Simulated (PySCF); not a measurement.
# Timings for C5H11NOSi2: ωB97X-D and PBE0

C5H11NOSi2 (SMILES CC[SiH]1O[SiH2]CC1C#N) has 20 atoms, and is taken here as neutral and with spin multiplicity 1. An NMR calculation at the PBE0/pcSseg-1 level (222 basis functions) finished in 84 s in PySCF, on 1 thread of an Arm Neoverse N1. Every run below took under five minutes.

Neighbour distances include: Si–O 1.68 Å, Si–C 1.86 to 1.93 Å, C–N 1.16 Å, C–C 1.45 to 1.55 Å. NMR calculations, run with PySCF 2.14.0 (with in-house routines). Settings: pcSseg-1 (222 functions); density fitting. Each run used 1 thread of an Arm Neoverse N1.

| Method | Mean C shielding (ppm) | Mean H shielding (ppm) | HOMO–LUMO gap (eV) | Wall time | Notes |
| --- | --- | --- | --- | --- | --- |
| PBE0 | 150.0 | 28.96 | 8.52 | 84 s | continuum solvent, tetrahydrofuran |
| ωB97X-D | 151.0 | 29.24 | 12.07 | 1.7 min |  |

No cost ratio is given, since the runs differ in settings.

Times are wall-clock times, each measured once on a host shared with other jobs, which makes it rough. Results belong to these settings; their convergence is not shown here.
